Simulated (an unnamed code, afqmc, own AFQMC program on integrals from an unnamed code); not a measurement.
The cost of calculations on GeSiH4

GeSiH4 has 6 atoms, and is taken here as neutral and with spin multiplicity 1. A run at the CCSDT(Q)/cc-pVDZ level (65 basis functions) needed 2.6 min in the unnamed code, on 1 thread of an Arm Neoverse V1.

Neighbour distances: Ge–Si 2.43 Å, Ge–H 1.54 to 1.55 Å, Si–H 1.53 Å. The geometry need not be a minimum. Single points, run with the unnamed code.

Method          Basis                    Energy (hartree)  Correlation energy (hartree)  Wall time  Hardware                                            Notes
PBE             cc-pVDZ (65 functions)   −2368.31177       –                             8.5 s      1 thread, Arm Neoverse N1                           unrestricted
r²SCAN          cc-pVDZ (65 functions)   −2368.74258       –                             23 s       1 thread, Arm Neoverse N1                           unrestricted
HF              cc-pVDZ (65 functions)   −2366.52609       –                             4.9 s      1 thread, Arm Neoverse N1                           unrestricted
B3LYP           cc-pVDZ (65 functions)   −2368.85885       –                             7.0 s      1 thread, Arm Neoverse N1                           unrestricted
PBE0            cc-pVDZ (65 functions)   −2368.39961       –                             16 s       1 thread, Arm Neoverse N1                           unrestricted
ωB97M-V         cc-pVDZ (65 functions)   −2368.63710       –                             27 s       1 thread, Arm Neoverse N1                           unrestricted
B2PLYP          cc-pVDZ (65 functions)   −2368.23161       –                             13 s       1 thread, Arm Neoverse N1                           19 frozen orbitals; unrestricted
MP2             cc-pVDZ (65 functions)   −2366.69915       −0.17307                      6.5 s      1 thread, Arm Neoverse N1                           19 frozen orbitals; unrestricted; also forces
RPA@PBE         cc-pVDZ (65 functions)   −2366.87753       −0.38746                      9.5 s      1 thread, Arm Neoverse N1                           19 frozen orbitals; unrestricted
SC-NEVPT2(8,8)  cc-pVDZ (65 functions)   −2366.70770       –                             31 s       1 thread, Arm Neoverse N1                           frozen core
CCSD(T)         cc-pVDZ (65 functions)   −2366.75735       −0.23126                      16 s       1 thread, Arm Neoverse N1                           19 frozen orbitals; unrestricted
CCSD(T)         cc-pVTZ (133 functions)  −2366.88642       −0.27554                      25 s       1 × NVIDIA H100 + 2 threads, AMD EPYC 7R13 (Zen 3)  19 frozen orbitals; unrestricted; also forces
CCSDT(Q)        cc-pVDZ (65 functions)   −2366.75920       −0.23311                      2.6 min    1 thread, Arm Neoverse V1                           19 frozen orbitals; unrestricted

No ratio to PBE/cc-pVDZ is drawn for the higher levels, because of different hardware or settings or searches for a lower state. ⟨S²⟩ of the unrestricted determinant reaches 0.48, against 0.00 for a pure spin state. CCSDT(Q)/cc-pVDZ lies 1.85 millihartree below CCSD(T)/cc-pVDZ. The T1 diagnostic reaches 0.092, so coupled cluster is less dependable here than usual.

The geometry is the same as above. Single points, run with afqmc (an in-house AFQMC program). Settings: unrestricted; 12 correlated electrons; integrals made beforehand.

Method    Basis                    Energy (hartree)  Notes
AFQMC/HF  6-31G (48 functions)     −2366.28676       phaseless, with the HF trial state; statistical error 0.81 millihartree
AFQMC/HF  cc-pVTZ (133 functions)  −2366.88774       phaseless, with the HF trial state; statistical error 1.00 millihartree

Another geometry was used too. Neighbour distances: Ge–Si 2.42 Å, Ge–H 1.38 to 1.62 Å, Si–H 1.50 Å. The geometry need not be a minimum. Single points, computed with the unnamed code. Each run used 1 thread of an Arm Neoverse N1.

Method   Basis                   Energy (hartree)  Wall time  Notes
PBE      cc-pVDZ (65 functions)  −2368.29755       8.5 s      unrestricted
full CI  STO-3G (31 functions)   −2339.71139       6.5 s      19 frozen orbitals

No cost ratio is given, since the runs differ in settings.

The CCSDT(Q)/cc-pVDZ run was launched with:
    dft run in.yaml --threads 1 --pin off --events-out ev --progress --plain --max-ram 2393MiB

Times are wall-clock times, each measured once on a host shared with other jobs, which makes it rough. Other jobs may have used the GPU too. The unnamed code was a development build of December 2026, and later builds may differ in speed. Unless noted, its times include a search for a lower state from other starts. The results hold for the settings shown, and need not be converged.
